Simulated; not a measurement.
# What PBE and CCSD(T) cost for CH11NOSi

CH11NOSi has 15 atoms, and is taken here as neutral and with spin multiplicity 1. A run at the CCSD(T)/def2-TZVPP level (289 basis functions) finished in 2.4 min, on 8 threads of an Arm Neoverse V2.

Neighbour distances include: Si–C 1.86 Å, Si–H 1.49 Å, O–H 0.96 to 0.98 Å, N–H 1.01 Å. No bond of normal length joins CH6Si, H2O and NH3, which come within 1.89 Å. The geometry need not be a minimum. Single points, computed with an electronic-structure code. Each run used 8 threads of an Arm Neoverse V2.

| Method | Basis | Energy (hartree) | Correlation energy (hartree) | HOMO–LUMO gap (eV) | Wall time | Notes |
| --- | --- | --- | --- | --- | --- | --- |
| BLYP-D4 | def2-TZVPP (289 functions) | −464.23119 | – | – | 1.3 s |  |
| PBE-D4 | def2-TZVPP (289 functions) | −463.92390 | – | – | 1.2 s |  |
| B97M-V | def2-TZVPP (289 functions) | −464.18286 | – | – | 5.0 s |  |
| r²SCAN-D4 | def2-TZVPP (289 functions) | −464.16431 | – | – | 2.4 s |  |
| HF | STO-3G (35 functions) | −456.93267 | – | – | 0.10 s |  |
| B3LYP-D4 | def2-TZVPP (289 functions) | −464.34245 | – | – | 1.6 s |  |
| PBE0-D4 | def2-TZVPP (289 functions) | −463.97043 | – | 8.57 | 1.9 s |  |
| ωB97M-V | def2-TZVPP (289 functions) | −464.17002 | – | – | 4.8 s |  |
| B2PLYP | def2-TZVPP (289 functions) | −464.02908 | – | – | 3.5 s | 8 frozen orbitals |
| MP2 | def2-QZVPP (571 functions) | −463.51240 | −0.88221 | – | 17 s | 8 frozen orbitals |
| RPA@PBE | def2-TZVPP (289 functions) | −463.96563 | −1.39999 | – | 6.0 s | 8 frozen orbitals |
| CCSD(T) | def2-TZVPP (289 functions) | −463.51931 | −0.90698 | – | 2.4 min | 8 frozen orbitals |

With matching settings and hardware, B2PLYP/def2-TZVPP took about 2.8 times as long as PBE-D4/def2-TZVPP, RPA@PBE/def2-TZVPP about 4.8 times and CCSD(T)/def2-TZVPP about 110 times. No ratio to PBE-D4/def2-TZVPP is drawn for MP2/def2-QZVPP, since the runs differ in settings.

The CCSD(T)/def2-TZVPP run was launched with `dft run in.yaml --threads 8 --pin off --events-out ev --progress --plain --max-ram 19148MiB`.

Each time is the wall time of a single run on a shared host, where other jobs can slow it. The program was a development build of December 2026, and later builds may differ in speed. Unless noted, its times include a search for a lower state from other starts. Results belong to these settings; their convergence is not shown here.
